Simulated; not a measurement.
# Timings for C4H6: LDA, CCSD(T) and more

C4H6 (SMILES CC1C=C1) has 10 atoms, and is taken here as neutral and with spin multiplicity 1. A run at the CCSD(T)/def2-TZVPP level (208 basis functions) finished in 64 s, on 2 threads of an Arm Neoverse V2. Every run below took under five minutes.

Neighbour distances: C–C 1.29 to 1.51 Å, C–H 1.08 to 1.09 Å. Single points, run with an electronic-structure code. Each one ran with 2 threads of an Arm Neoverse V2.

| Method | Basis | Energy (hartree) | Correlation energy (hartree) | HOMO–LUMO gap (eV) | Dipole (D) | Wall time | Notes |
| --- | --- | --- | --- | --- | --- | --- | --- |
| LDA | def2-TZVPP (208 functions) | −154.51956 | – | 5.00 | – | 1.1 s |  |
| BLYP-D4 | def2-TZVPP (208 functions) | −155.92731 | – | 5.09 | – | 1.9 s |  |
| B97M-V | def2-TZVPP (208 functions) | −156.00081 | – | 5.65 | – | 9.0 s |  |
| r²SCAN-D4 | def2-TZVPP (208 functions) | −155.89555 | – | 5.54 | 0.37 | 4.4 s | also forces |
| HSE06-D4 | def2-TZVPP (208 functions) | −155.79509 | – | 6.53 | – | 2.5 s |  |
| PBE0-D4 | def2-TZVPP (208 functions) | −155.80526 | – | 7.32 | – | 2.6 s |  |
| r²SCANh-D4 | def2-TZVPP (208 functions) | −155.88951 | – | 6.36 | – | 4.5 s |  |
| B2PLYP | def2-TZVPP (208 functions) | −155.84553 | – | – | – | 4.4 s | 4 frozen orbitals |
| MP2 | cc-pVTZ (204 functions) | −155.57722 | −0.66124 | – | – | 5.5 s | 4 frozen orbitals; also forces |
| RPA@PBE | def2-TZVPP (208 functions) | −155.97342 | −1.08645 | – | – | 4.4 s | 4 frozen orbitals |
| CCSD(T) | def2-TZVPP (208 functions) | −155.64304 | −0.72257 | – | – | 64 s | 4 frozen orbitals |

On like hardware and at like settings, B2PLYP/def2-TZVPP took about 4.0 times as long as LDA/def2-TZVPP, RPA@PBE/def2-TZVPP about 4.0 times and CCSD(T)/def2-TZVPP about 58 times. No ratio to LDA/def2-TZVPP is drawn for r²SCAN-D4/def2-TZVPP or MP2/cc-pVTZ, since the runs differ in settings.

The CCSD(T)/def2-TZVPP run was launched with `dft run in.yaml --threads 2 --pin off --events-out ev --progress --plain --max-ram 4352MiB`.

Times are wall-clock times, each measured once on a shared host, where other jobs can slow it. The program was a development build of December 2026, and later builds may differ in speed. Unless noted, its times include a search for a lower state from other starts. The results hold for the settings shown, and need not be converged.
